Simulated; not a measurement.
Timings for Si4O5: PBE, MP2 and more

Si4O5 has 9 atoms, and is taken here with a charge of −1 and with spin multiplicity 2. A run at the MP2/def2-SVPD level (211 basis functions) needed 15 s, on 4 threads of an Arm Neoverse V1, building on an earlier run.

Neighbour distances: Si–Si 2.59 to 2.69 Å, Si–O 1.57 to 1.75 Å. Single points, run with an electronic-structure code. Settings: unrestricted; no search from other starts. Each one ran with 4 threads of an Arm Neoverse V1.

Method     Basis                        Energy (hartree)  Correlation energy (hartree)  Wall time  Notes
PBE-D4     def2-TZVPD (372 functions)   −1533.70590       –                             19 s       started from an earlier run
B97M-V     def2-TZVPD (372 functions)   −1534.22399       –                             64 s       started from an earlier run
r²SCAN-D4  def2-TZVPD (372 functions)   −1534.36861       –                             44 s       started from an earlier run; also forces
HF         6-31G (97 functions)         −1529.82899       –                             2.1 s
B3LYP-D4   def2-TZVPD (372 functions)   −1534.72294       –                             60 s       started from an earlier run
PBE0-D4    def2-TZVPD (372 functions)   −1533.76208       –                             53 s       started from an earlier run
B2PLYP     def2-mTZVPP (228 functions)  −1533.82451       –                             76 s       25 frozen orbitals; also forces
MP2        def2-SVPD (211 functions)    −1530.97664       −1.33434                      15 s       25 frozen orbitals; started from an earlier run

No ratio to PBE-D4/def2-TZVPD is drawn for the higher levels, because of different settings or a start from an earlier run. ⟨S²⟩ of the unrestricted determinant reaches 1.15, against 0.75 for a pure spin state.

The MP2/def2-SVPD run was launched with:
    dft run in.yaml --threads 4 --pin off --events-out ev --progress --plain --max-ram 6963MiB

Times are wall-clock times, each measured once on a host shared with other jobs, which makes it rough. The program was a development build of December 2026, and later builds may differ in speed. Results belong to these settings; their convergence is not shown here.
